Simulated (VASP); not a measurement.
# What PBE and r²SCAN cost for NaZn4Sb3

The system is a crystal of composition NaZn4Sb3. A run at the r²SCAN level (8 atoms, 8×8×8 k mesh) finished in 37 min in VASP, with 1 MPI rank on an AMD EPYC (Zen 5).

Starting cell: 8 atoms, space group R-3m, edges of 4.366, 4.366 and 11.743 Å, angles of 100.7°, 100.7° and 60°, 23.67 Å³ per atom. Relaxation of cell and atoms, computed with VASP 6.6.1. Settings: plane waves to 600 eV with PAW (Na_pv, Sb, Zn); a 5×5×5 k mesh; no spin polarisation. PBE took 43 min with 1 MPI rank on an Intel Xeon. Result: relaxed volume 25.47 Å³/atom, no gap.

Another cell: 8 atoms, space group R-3m, edges of 4.423, 4.423 and 11.897 Å, angles of 100.7°, 100.7° and 60°, 24.61 Å³ per atom. Single point with forces and stress, computed with VASP 6.6.1. Settings: plane waves to 520 eV with PAW (Na_pv, Sb, Zn); an 8×8×8 k mesh; no spin polarisation. r²SCAN took 37 min with 1 MPI rank on an AMD EPYC (Zen 5). Result: no gap, pressure 0.7 GPa, largest force 0.329 eV/Å.

The time of r²SCAN includes a first step with PBE, which took 6.3 min.

Each step of the r²SCAN run was launched with `mpirun -np 1 vasp_std > vasp.out`.

Each time is the wall time of a single run on a shared host, where other jobs can slow it. Results belong to these settings; their convergence is not shown here.
